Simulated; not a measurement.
# B2GeHBr at 2 levels of theory: results, times and hardware

B2GeHBr has 5 atoms, and is taken here as neutral and with spin multiplicity 3, which need not be its ground state. A run at the PBE0/def2-TZVPD level (194 basis functions) needed 54 s, on 2 threads of an Intel Xeon 6975P-C (Granite Rapids). Every run below took under a minute.

Neighbour distances include: Ge–Br 2.90 Å, B–Br 1.89 Å, B–Ge 2.05 to 2.20 Å, B–B 1.49 Å. Single point, run with an electronic-structure code. Settings: def2-TZVPD (194 functions); unrestricted. PBE0 took 54 s on 2 threads of an Intel Xeon 6975P-C (Granite Rapids). Result: energy −4700.73568 hartree.

Another geometry was used too. Neighbour distances include: Ge–Br 2.72 Å, B–Br 1.92 Å, B–Ge 2.08 to 2.16 Å, B–B 1.47 Å. Single point, run with an electronic-structure code. Settings: def2-SVP (97 functions); unrestricted; no search from other starts. r²SCAN-D4 took 2.9 s on 2 threads of an Intel Xeon 6975P-C (Granite Rapids). Result: energy −4700.67940 hartree.

The PBE0/def2-TZVPD run was launched with `dft run input.yaml --threads 2 --pin off --max-ram 4350MiB --events-out events.jsonl --progress --plain --runs-dir runs`.

Each time is the wall time of a single run on a shared host, where other jobs can slow it. The program was a development build of December 2026, and later builds may differ in speed. Unless noted, its times include a search for a lower state from other starts. The results hold for the settings shown, and need not be converged.
